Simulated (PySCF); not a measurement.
C3H5OP: results and run times by method

C3H5OP (SMILES CP1(=O)C=C1) has 10 atoms, and is taken here as neutral and with spin multiplicity 1. A run at the MP2/6-311+G** level (148 basis functions) took 32 s in PySCF, on 1 thread of an AMD EPYC 9R45 (Zen 5).

Neighbour distances: P–O 1.47 Å, C–P 1.80 to 1.82 Å, C–C 1.34 Å, C–H 1.07 to 1.09 Å. Single points, run with PySCF 2.14.0. Each one ran with 1 thread of an AMD EPYC 9R45 (Zen 5).

Method  Basis                      Energy (hartree)  Correlation energy (hartree)  HOMO–LUMO gap (eV)  Dipole (D)  Wall time  Notes
HF      def2-SVP (99 functions)    −531.78598        –                             13.89               4.53        4.8 s      also forces
B3LYP   def2-SVP (99 functions)    −533.59801        –                             6.09                3.86        17 s       also forces
PBE0    def2-SVP (99 functions)    −533.23464        –                             6.55                3.95        18 s       also forces
B2PLYP  cc-pVDZ (99 functions)     −533.50375        –                             –                   –           12 s       9 frozen orbitals
MP2     def2-SVP (99 functions)    −532.49032        −0.70433                      –                   –           8.4 s      9 frozen orbitals; also forces
MP2     6-311+G** (148 functions)  −532.85245        −0.74948                      –                   –           32 s       9 frozen orbitals; also forces

On like hardware and at like settings, MP2/def2-SVP took about 0.51 times as long as B3LYP/def2-SVP. A ratio under one can come from fewer iterations or a quieter host. No ratio to B3LYP/def2-SVP is drawn for B2PLYP/cc-pVDZ or MP2/6-311+G**, since the runs differ in settings.

The MP2/6-311+G** run was launched with:
    OMP_NUM_THREADS=1 python run.py

Each time is the wall time of a single run on a shared host, where other jobs can slow it. The results hold for the settings shown, and need not be converged.
